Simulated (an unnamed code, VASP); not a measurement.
# Timings for Zr3N4: PBE, HSE06 and more

The system is a periodic cell of composition Zr3N4. A run at the HSE06 level (28 atoms, 1×3×1 k mesh) needed 10 min in VASP, on one NVIDIA H100 GPU and 4 MPI ranks on an AMD EPYC 7R13 (Zen 3).

Cell: 28 atoms, space group Pnma, edges of 9.660, 3.266 and 10.770 Å, angles of 90°, 12.14 Å³ per atom. Single points with forces and stress, computed with VASP 6.6.1. Settings: a 1×3×1 k mesh; no spin polarisation.

| Method | Basis | Gap (eV) | Pressure (GPa) | Largest force (eV/Å) | Wall time | Hardware | Notes |
| --- | --- | --- | --- | --- | --- | --- | --- |
| PBEsol | PAW (N, Zr_sv), 600 eV | 1.12 | 0.1 | 0.035 | 2.0 min | 1 MPI rank, Intel Xeon 6975P-C (Granite Rapids) |  |
| HSE06 | PAW (N, Zr_sv), 520 eV | 2.05 | 1.6 | 0.162 | 10 min | 1 × NVIDIA H100 + 4 MPI ranks, AMD EPYC 7R13 (Zen 3) | PRECFOCK = Fast |

No ratio is drawn from the two times, since the runs differ in hardware and settings. The time of HSE06 includes a first step with PBE, which took 2.0 min. A busy host probably lengthened the run of HSE06.

Starting cell: 28 atoms, space group Pnma, edges of 9.802, 3.284 and 10.824 Å, angles of 90°, 12.44 Å³ per atom. Relaxations of cell and atoms, run with the unnamed code. Settings: a 4×8×4 k mesh; no spin polarisation.

| Method | Basis | Relaxed volume (Å³/atom) | Gap (eV) |
| --- | --- | --- | --- |
| PBE | PAW, 420 eV | 12.52 | 1.08 |
| r²SCAN | PAW, 500 eV | 12.42 | 1.42 |

Each step of the HSE06 run was launched with `mpirun -np 4 vasp_std > vasp.out`.

Each time is the wall time of a single run on a host shared with other jobs, which makes it rough. Other jobs may have used the GPU too. Gaps are read on the k mesh, which can miss the band edges. The results hold for the settings shown, and need not be converged.
